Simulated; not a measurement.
How long does r²SCAN take for GeSi2NH?

GeSi2NH (SMILES [NH+]1=[Ge]=[Si]=[Si-]1) has 5 atoms, and is taken here as neutral and with spin multiplicity 1. A run at the r²SCAN-D4/def2-SVP level (87 basis functions) took 1.1 s, on 2 threads of an Intel Xeon Platinum 8375C (Ice Lake).

Neighbour distances include: Ge–Si 2.40 Å, Ge–N 1.85 Å, Si–Si 2.29 Å, Si–N 1.76 Å. Single points, computed with an electronic-structure code. Each run used 2 threads of an Intel Xeon Platinum 8375C (Ice Lake).

Method     Basis                    Energy (hartree)  HOMO–LUMO gap (eV)  Wall time  Notes
r²SCAN-D4  def2-SVP (87 functions)  −2710.71740       1.44                1.1 s      no search from other starts
HF         STO-3G (42 functions)    −2677.18011       –                   0.32 s

No cost ratio is given, since the runs differ in settings.

The r²SCAN-D4/def2-SVP run was launched with:
    dft run input.yaml --threads 2 --pin off --max-ram 4350MiB --events-out events.jsonl --progress --plain --runs-dir runs

Each time is the wall time of a single run on a host shared with other jobs, which makes it rough. The times of the program are those of a development build of December 2026. Unless noted, its times include a search for a lower state from other starts. Results belong to these settings; their convergence is not shown here.
